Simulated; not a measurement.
# The cost of calculations on C2H8Si2

C2H8Si2 (SMILES C[SiH2]C=[SiH2]) has 12 atoms, and is taken here as neutral and with spin multiplicity 1. A run at the r²SCAN-D4/def2-SVP level (104 basis functions) took 2.9 s, on 2 threads of an Intel Xeon at 2.5 GHz (Skylake/Cascade Lake). Every run below took under ten seconds.

Neighbour distances: Si–C 1.76 to 1.91 Å, Si–H 1.46 to 1.47 Å, C–H 1.08 to 1.09 Å. Single points, computed with an electronic-structure code. Hardware for each run: 2 threads of an Intel Xeon at 2.5 GHz (Skylake/Cascade Lake).

| Method | Basis | Energy (hartree) | Wall time | Notes |
| --- | --- | --- | --- | --- |
| r²SCAN-D4 | def2-SVP (104 functions) | −659.61669 | 2.9 s | no search from other starts |
| HF | STO-3G (36 functions) | −650.59455 | 0.51 s |  |

No cost ratio is given, since the runs differ in settings.

The r²SCAN-D4/def2-SVP run was launched with `dft run input.yaml --threads 2 --pin off --max-ram 4350MiB --events-out events.jsonl --progress --plain --runs-dir runs`.

Each time is the wall time of a single run on a host shared with other jobs, which makes it rough. The program was a development build of December 2026, and later builds may differ in speed. Unless noted, its times include a search for a lower state from other starts. The results hold for the settings shown, and need not be converged.
